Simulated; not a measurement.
# Timings for Nb2O4: BLYP, RPA@PBE and more

Nb2O4 has 6 atoms, and is taken here with a charge of −1 and with spin multiplicity 2. A run at the RPA@PBE/def2-TZVPD level (240 basis functions) needed 10 s, on 4 threads of an Intel Xeon at 2.6 GHz, building on an earlier run. Every run below took under a minute.

Neighbour distances: Nb–Nb 2.97 Å, Nb–O 1.72 to 1.99 Å. Single points, run with an electronic-structure code. Settings: unrestricted; no search from other starts. Each one ran with 4 threads of an Intel Xeon at 2.6 GHz.

| Method | Basis | Energy (hartree) | Correlation energy (hartree) | Wall time | Notes |
| --- | --- | --- | --- | --- | --- |
| BLYP-D4 | def2-TZVPD (240 functions) | −415.24823 | – | 11 s | core potential; started from an earlier run |
| revPBE-D4 | def2-TZVPD (240 functions) | −415.32124 | – | 10 s | core potential; started from an earlier run |
| r²SCAN-D4 | def2-TZVPD (240 functions) | −415.20849 | – | 21 s | core potential; started from an earlier run |
| HF | STO-3G (74 functions) | −7727.49617 | – | 3.3 s |  |
| PBE0-D4 | def2-TZVPD (240 functions) | −414.92501 | – | 16 s | core potential; started from an earlier run |
| MP2 | def2-TZVPD (240 functions) | −414.30134 | −1.76597 | 9.0 s | 4 frozen orbitals; core potential; started from an earlier run |
| RPA@PBE | def2-TZVPD (240 functions) | −414.92181 | −2.53551 | 10 s | 4 frozen orbitals; core potential; started from an earlier run |

No ratio to BLYP-D4/def2-TZVPD is drawn for the higher levels, because of a start from an earlier run. The highest filled level lies above zero in at least one run, where the extra charge is then held only by the finite basis. ⟨S²⟩ of the unrestricted determinant reaches 2.02, against 0.75 for a pure spin state.

The RPA@PBE/def2-TZVPD run was launched with `dft run in.yaml --threads 4 --pin off --events-out ev --progress --plain --max-ram 4787MiB`.

Each time is the wall time of a single run on a shared host, where other jobs can slow it. The times of the program are those of a development build of December 2026. Results belong to these settings; their convergence is not shown here.
